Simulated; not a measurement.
# The cost of calculations on CdSe

The system is a periodic cell of composition CdSe. A run at the HSE06 level (128 atoms, 1×1×1 k mesh) finished in 5.6 min, on one NVIDIA GB200 GPU and 8 threads of an Arm Neoverse V2. Every run below took under ten minutes.

Cell: 128 atoms, space group F-43m, edges of 17.197 Å, angles of 60°, 28.09 Å³ per atom. Single points with forces, populations and analysis of states, computed with an electronic-structure code. Settings: a 1×1×1 k mesh; no spin polarisation. Hardware for each run: one NVIDIA GB200 GPU and 8 threads of an Arm Neoverse V2.
- r²SCAN (plane waves to 500 eV with PAW): 14 s; gap 1.09 eV
- HSE06 (plane waves to 420 eV with PAW): 5.6 min; gap 1.57 eV

No cost ratio is given, since the runs differ in settings.

The HSE06 run was launched with `dft run in.yaml --threads 8 --pin off --max-ram 118750MiB --runs-dir r --events-out ev --progress --plain --backend cuda --devices 0, --max-vram 170GiB`.

Times are wall-clock times, each measured once on a shared host, where other jobs can slow it. Other jobs may have used the GPU too. The times of the program are those of a development build of December 2026. Gaps are read on the k mesh, which can miss the band edges. The results hold for the settings shown, and need not be converged.
